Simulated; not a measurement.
# How long does CCSD(T) take for SiN3H3F?

SiN3H3F (SMILES [N]=N[SiH](N)F) has 8 atoms, and is taken here as neutral and with spin multiplicity 2. A run at the CCSD(T)/def2-SVP level (89 basis functions) finished in 11 s, on 2 threads of an Intel Xeon 6975P-C (Granite Rapids).

Neighbour distances include: Si–F 1.62 Å, Si–N 1.69 to 1.81 Å, N–N 1.17 Å, Si–H 1.48 Å. Single points, run with an electronic-structure code. Settings: unrestricted. Hardware for each run: 2 threads of an Intel Xeon 6975P-C (Granite Rapids).
- PBE0 (def2-TZVPD, 221 functions; also forces): 6.9 s; energy −555.17830 hartree, dipole 3.53 D
- MP2 (def2-TZVPP, 208 functions; 9 frozen orbitals): 9.9 s; energy −554.61095 hartree, correlation energy −0.93126 hartree
- CCSD(T) (def2-SVP, 89 functions; 9 frozen orbitals): 11 s; energy −554.02699 hartree, correlation energy −0.79108 hartree

No ratio to PBE0/def2-TZVPD is drawn for MP2/def2-TZVPP or CCSD(T)/def2-SVP, since the runs differ in settings.

Another geometry was used too. Neighbour distances include: Si–F 1.60 Å, Si–N 1.71 to 1.73 Å, N–N 1.16 Å, Si–H 1.45 Å. Single point, computed with an electronic-structure code. Settings: def2-SVP (89 functions); unrestricted; no search from other starts. r²SCAN-D4 took 1.5 s on 2 threads of an Intel Xeon 6975P-C (Granite Rapids). Result: energy −554.98214 hartree.

The CCSD(T)/def2-SVP run was launched with `dft run input.yaml --threads 2 --pin off --max-ram 4350MiB --events-out events.jsonl --progress --plain --runs-dir runs`.

Times are wall-clock times, each measured once on a shared host, where other jobs can slow it. The program was a development build of December 2026, and later builds may differ in speed. Unless noted, its times include a search for a lower state from other starts. The results hold for the settings shown, and need not be converged.
